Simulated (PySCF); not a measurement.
# What ωB97X and PBE0 cost for C5H6B

C5H6B (SMILES [BH3-]C#CC#CC) has 12 atoms, and is taken here with a charge of −1 and with spin multiplicity 1. An NMR calculation at the PBE0/pcSseg-1 level (132 basis functions) finished in 7.7 s in PySCF, on 1 thread of an Arm Neoverse V1. Every run below took under ten seconds.

Neighbour distances: C–C 1.23 to 1.45 Å, B–C 1.57 Å, C–H 1.10 Å, B–H 1.24 Å. NMR calculation, computed with PySCF 2.14.0 (with in-house routines). Settings: pcSseg-1 (132 functions); density fitting. PBE0 took 7.7 s on 1 thread of an Arm Neoverse V1. Result: mean C shielding 115.0 ppm, mean H shielding 29.91 ppm, HOMO–LUMO gap 5.93 eV.

The geometry is the same as above. Single point, computed with PySCF 2.14.0 (with in-house routines). Settings: ma-def2-SVP (138 functions); density fitting. ωB97X-D3(BJ) took 4.1 s on 1 thread of an Arm Neoverse V1. Result: energy −218.87723 hartree, HOMO–LUMO gap 7.79 eV.

Each time is the wall time of a single run on a host shared with other jobs, which makes it rough. Results belong to these settings; their convergence is not shown here.
